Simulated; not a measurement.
# C6H7B at 3 levels of theory: results, times and hardware

C6H7B (SMILES C=CC1=CC=CB1) has 14 atoms, and is taken here as neutral and with spin multiplicity 1. A run at the CCSD(T)/def2-SVP level (133 basis functions) took 15 s, on 2 threads of an Intel Xeon 6975P-C (Granite Rapids). Every run below took under a minute.

Neighbour distances: C–C 1.35 to 1.50 Å, B–C 1.57 to 1.61 Å, C–H 1.09 to 1.10 Å, B–H 1.20 Å. Single points, run with an electronic-structure code. Each run used 2 threads of an Intel Xeon 6975P-C (Granite Rapids).
- MP2 (def2-TZVPP, 315 functions; 7 frozen orbitals): 9.6 s; energy −257.02047 hartree, correlation energy −1.03534 hartree
- CCSD(T) (def2-SVP, 133 functions; 7 frozen orbitals): 15 s; energy −256.66234 hartree, correlation energy −0.95545 hartree

No cost ratio is given, since the runs differ in settings.

Another geometry was used too. Neighbour distances: C–C 1.33 to 1.47 Å, B–C 1.56 to 1.60 Å, C–H 1.08 to 1.09 Å, B–H 1.16 Å. Single point, computed with an electronic-structure code. Settings: def2-SVP (133 functions); no search from other starts. r²SCAN-D4 took 1.6 s on 2 threads of an Intel Xeon 6975P-C (Granite Rapids). Result: energy −257.26498 hartree, HOMO–LUMO gap 1.52 eV.

The CCSD(T)/def2-SVP run was launched with `dft run input.yaml --threads 2 --pin off --max-ram 5220MiB --events-out events.jsonl --progress --plain --runs-dir runs`.

Each time is the wall time of a single run on a shared host, where other jobs can slow it. The program was a development build of December 2026, and later builds may differ in speed. Unless noted, its times include a search for a lower state from other starts. The results hold for the settings shown, and need not be converged.
